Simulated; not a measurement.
# What PBE and HSE06 cost for Hf7HO16

The system is a supercell of composition Hf7HO16. A run at the HSE06 level (24 atoms, 1×1×1 shifted k mesh) finished in 91 s, on 8 threads of an Arm Neoverse V2, building on an earlier run. Every run below took under five minutes.

Cell: 24 atoms, edges of 7.471, 6.784 and 7.336 Å, angles of 63.8°, 65.7° and 61.7°, 11.83 Å³ per atom. Single points with forces, computed with an electronic-structure code. Settings: a 1×1×1 shifted k mesh; spin-polarised; total moment held. Hardware for each run: 8 threads of an Arm Neoverse V2.

| Method | Basis | Gap (eV) | Largest force (eV/Å) | Net moment (μB) | Wall time | Notes |
| --- | --- | --- | --- | --- | --- | --- |
| PBE | PAW (an earlier set), 550 eV | 0.26 | 0.033 | 1.00 | 11 s |  |
| r²SCAN | PAW (an earlier set), 500 eV | 0.41 | 0.695 | 1.00 | 12 s |  |
| HSE06 | PAW (an earlier set), 420 eV | 1.06 | 1.482 | 1.00 | 91 s | started from an earlier run; also populations, field gradients and analysis of states |

No ratio to PBE is drawn for r²SCAN or HSE06, since the runs differ in settings. At one k point in this cell, the results of HSE06 may be off.

The HSE06 run was launched with `dft run input.yaml --threads 8 --pin off --max-ram 18841MiB --backend cpu --events-out ev --progress --plain --runs-dir out`.

Times are wall-clock times, each measured once on a host shared with other jobs, which makes it rough. The times of the program are those of a development build of December 2026. With spin, its times can include a search for a lower state. Gaps lie between the cell's highest filled and lowest empty level on the k mesh. The 1×1×1 mesh is coarse, and a denser one would cost more. Results belong to these settings; their convergence is not shown here.
